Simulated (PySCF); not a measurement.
# What ωB97X-D and PBE0 cost for C7H14Ge

C7H14Ge (SMILES C=[C](C)[GeH]1[CH2]CC[CH2]1) has 22 atoms, and is taken here as neutral and with spin multiplicity 1. An NMR calculation at the PBE0/pcSseg-1 level (230 basis functions) took 98 s in PySCF, on 1 thread of an Arm Neoverse N1.

Neighbour distances: Ge–C 1.95 to 1.98 Å, C–C 1.34 to 1.53 Å, Ge–H 1.54 Å, C–H 1.09 to 1.11 Å. NMR calculations, computed with PySCF 2.14.0 (with in-house routines). Settings: pcSseg-1 (230 functions); density fitting. Each run used 1 thread of an Arm Neoverse N1.
- PBE0 (continuum solvent, acetone; also field gradients): 98 s; mean C shielding 127.1 ppm, mean H shielding 28.98 ppm, HOMO–LUMO gap 7.17 eV
- ωB97X-D: 2.0 min; mean C shielding 127.7 ppm, mean H shielding 29.21 ppm, HOMO–LUMO gap 10.80 eV

No cost ratio is given, since the runs differ in settings.

Times are wall-clock times, each measured once on a shared host, where other jobs can slow it. Results belong to these settings; their convergence is not shown here.
